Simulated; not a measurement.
# CH7Si2: results and run times by method

CH7Si2 has 10 atoms, and is taken here with a charge of +1 and with spin multiplicity 1. A run at the CCSD(T)/def2-TZVPP level (213 basis functions) finished in 60 s, on 2 threads of an Intel Xeon Platinum 8175M (Skylake).

Neighbour distances: Si–C 1.77 to 1.97 Å, Si–H 1.47 to 1.48 Å, C–H 1.09 Å. Single points, run with an electronic-structure code. Settings: def2-TZVPP (213 functions). Hardware for each run: 2 threads of an Intel Xeon Platinum 8175M (Skylake).

| Method | Energy (hartree) | Correlation energy (hartree) | HOMO–LUMO gap (eV) | Wall time | Notes |
| --- | --- | --- | --- | --- | --- |
| PBE-D4 | −620.65681 | – | – | 3.7 s |  |
| r²SCAN-D4 | −620.93803 | – | – | 5.5 s |  |
| B3LYP-D4 | −621.08168 | – | – | 4.9 s |  |
| PBE0-D4 | −620.72523 | – | 5.90 | 4.8 s |  |
| ωB97M-V | −620.93955 | – | – | 14 s |  |
| CCSD(T) | −620.03339 | −0.47167 | – | 60 s | 11 frozen orbitals |

With matching settings and hardware, r²SCAN-D4 took about 1.5 times as long as PBE-D4, ωB97M-V about 3.8 times and CCSD(T) about 16 times.

The CCSD(T) run was launched with `dft run in.yaml --threads 2 --pin off --events-out ev --progress --plain --max-ram 4352MiB`.

Times are wall-clock times, each measured once on a host shared with other jobs, which makes it rough. The times of the program are those of a development build of December 2026. Unless noted, its times include a search for a lower state from other starts. The results hold for the settings shown, and need not be converged.
